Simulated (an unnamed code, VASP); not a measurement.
# The cost of calculations on WSe2

The system is a periodic cell of composition WSe2. A run at the HSE06 level (24 atoms, 2×2×1 shifted k mesh) took 13 s in the unnamed code, on one NVIDIA H100 GPU and 4 threads of an AMD EPYC 7R13 (Zen 3).

Cell: 24 atoms, edges of 6.500, 6.500 and 12.826 Å, angles of 90°, 90° and 120°, 19.55 Å³ per atom. Single points with forces, computed with the unnamed code. Settings: plane waves to 420 eV with PAW (an earlier set); no spin polarisation. Each one ran with one NVIDIA H100 GPU and 4 threads of an AMD EPYC 7R13 (Zen 3).

| Method | k mesh | Gap (eV) | Largest force (eV/Å) | Wall time |
| --- | --- | --- | --- | --- |
| PBE | 4×4×2 shifted | 1.16 | 0.029 | 2.6 s |
| HSE06 | 2×2×1 shifted | 1.76 | 0.553 | 13 s |

No ratio is drawn from the two times, since the runs differ in settings.

Another cell: 24 atoms, space group P1, edges of 6.599, 6.599 and 13.151 Å, angles of 90°, 90° and 120°, 20.67 Å³ per atom. Single point with forces, stress and fields on a grid, run with VASP 6.6.1. Settings: plane waves to 440 eV with PAW (Se, W_sv); a 3×3×2 k mesh; no spin polarisation. r²SCAN result: gap 1.02 eV, pressure 1.4 GPa, largest force 2.856 eV/Å.

The forces show that the atoms are well away from equilibrium. r²SCAN includes a first step with PBE.

Each step of the r²SCAN run was launched with `mpirun -np 1 vasp_std > vasp.out`.

Times are wall-clock times, each measured once on a host shared with other jobs, which makes it rough. Other jobs may have used the GPU too. The unnamed code was a development build of December 2026, and later builds may differ in speed. Gaps are read on the k mesh, which can miss the band edges. Results belong to these settings; their convergence is not shown here.
